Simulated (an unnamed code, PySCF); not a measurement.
# C4H6OS: results and run times by method

C4H6OS (SMILES CC(=O)C1CS1) has 12 atoms, and is taken here as neutral and with spin multiplicity 1. A run at the CCSD(T)/def2-SVP level (118 basis functions) took 15 s in the unnamed code, on 2 threads of an Intel Xeon Platinum 8259CL (Cascade Lake).

Neighbour distances: C–S 1.83 to 1.84 Å, C–O 1.21 Å, C–C 1.48 to 1.51 Å, C–H 1.09 to 1.10 Å. Single points, computed with the unnamed code. Each one ran with 2 threads of an Intel Xeon Platinum 8259CL (Cascade Lake).

| Method | Basis | Energy (hartree) | Correlation energy (hartree) | Wall time | Notes |
| --- | --- | --- | --- | --- | --- |
| MP2 | def2-TZVPP (281 functions) | −628.49738 | −1.06375 | 10 s | 10 frozen orbitals |
| CCSD(T) | def2-SVP (118 functions) | −627.96751 | −0.93552 | 15 s | 10 frozen orbitals |

No cost ratio is given, since the runs differ in settings.

Another geometry was used too. Neighbour distances: C–S 1.79 to 1.81 Å, C–O 1.21 Å, C–C 1.49 to 1.50 Å, C–H 1.08 to 1.09 Å. TDDFT calculation with polarisability, run with PySCF 2.14.0 (with in-house routines). Settings: def2-SVPD (178 functions); density fitting; PBE0 (6 singlets and 2 triplets). Result: lowest singlet excitation 4.17 eV, HOMO–LUMO gap 5.85 eV.

Another geometry was used too. Neighbour distances: C–S 1.80 to 1.82 Å, C–O 1.20 Å, C–C 1.48 to 1.50 Å, C–H 1.08 to 1.09 Å. Single point, run with the unnamed code. Settings: def2-SVP (118 functions); no search from other starts. r²SCAN-D4 took 2.3 s on 2 threads of an Intel Xeon Platinum 8259CL (Cascade Lake). Result: energy −628.97496 hartree.

The CCSD(T)/def2-SVP run was launched with `dft run input.yaml --threads 2 --pin off --max-ram 4350MiB --events-out events.jsonl --progress --plain --runs-dir runs`.

Each time is the wall time of a single run on a shared host, where other jobs can slow it. The unnamed code was a development build of December 2026, and later builds may differ in speed. Unless noted, its times include a search for a lower state from other starts. The results hold for the settings shown, and need not be converged.
